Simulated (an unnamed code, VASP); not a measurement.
The cost of calculations on Rb2IrF6

The system is a crystal of composition Rb2IrF6. A run at the r²SCAN+U level (9 atoms, 4×4×4 k mesh) took 7.2 min in VASP, with 1 MPI rank on an Intel Xeon.

Cell: 9 atoms, space group P-3m1, edges of 5.972, 5.972 and 4.794 Å, angles of 90°, 90° and 120°, 16.45 Å³ per atom. Single points with forces and stress, run with VASP 6.6.1. Settings: plane waves to 520 eV with PAW (F, Ir, Rb_sv).

Method    k mesh  Gap (eV)  Pressure (GPa)  Largest force (eV/Å)  Net moment (μB)  Wall time  Hardware                                         Notes
PBE       5×5×6   none      5.3             0.963                 –                78 s       1 MPI rank, Intel Xeon 6975P-C (Granite Rapids)  no spin polarisation
r²SCAN+U  4×4×4   1.43      2.2             0.696                 1.00             7.2 min    1 MPI rank, Intel Xeon                           U = 2 eV on Ir; spin-polarised; also populations

No cost ratio is given, since the runs differ in hardware and settings. The forces show that the atoms are well away from equilibrium. The time of r²SCAN+U includes a first step with PBE, which took 2.6 min.

The starting cell is the same as above. Relaxation of cell and atoms, computed with the unnamed code. Settings: plane waves to 500 eV with PAW (an earlier set); a 6×6×7 k mesh; no spin polarisation; r²SCAN. Result: relaxed volume 16.21 Å³/atom, no gap.

Each step of the r²SCAN+U run was launched with:
    mpirun -np 1 vasp_std > vasp.out

Times are wall-clock times, each measured once on a host shared with other jobs, which makes it rough. Gaps are read on the k mesh, which can miss the band edges. The results hold for the settings shown, and need not be converged.
